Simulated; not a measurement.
# What HF and r²SCAN cost for CH4FGa

CH4FGa has 7 atoms, and is taken here as neutral and with spin multiplicity 1. A run at the r²SCAN-D4/def2-SVP level (80 basis functions) finished in 4.2 s, on 1 thread of an Intel Xeon at 2.5 GHz (Skylake/Cascade Lake). Every run below took under ten seconds.

Neighbour distances: Ga–F 1.81 Å, C–H 1.08 to 1.09 Å. No bond of normal length joins CH4 and GaF, which come within 2.87 Å. Single points, computed with an electronic-structure code. Each one ran with 1 thread of an Intel Xeon at 2.5 GHz (Skylake/Cascade Lake).

| Method | Basis | Energy (hartree) | Wall time | Notes |
| --- | --- | --- | --- | --- |
| r²SCAN-D4 | def2-SVP (80 functions) | −2064.82393 | 4.2 s | no search from other starts |
| HF | STO-3G (32 functions) | −2038.59121 | 6.0 s |  |

No cost ratio is given, since the runs differ in settings. A busy host probably lengthened the run of HF/STO-3G.

The r²SCAN-D4/def2-SVP run was launched with `dft run input.yaml --threads 1 --pin off --max-ram 2610MiB --events-out events.jsonl --progress --plain --runs-dir runs`.

Each time is the wall time of a single run on a shared host, where other jobs can slow it. The program was a development build of December 2026, and later builds may differ in speed. Unless noted, its times include a search for a lower state from other starts. Results belong to these settings; their convergence is not shown here.
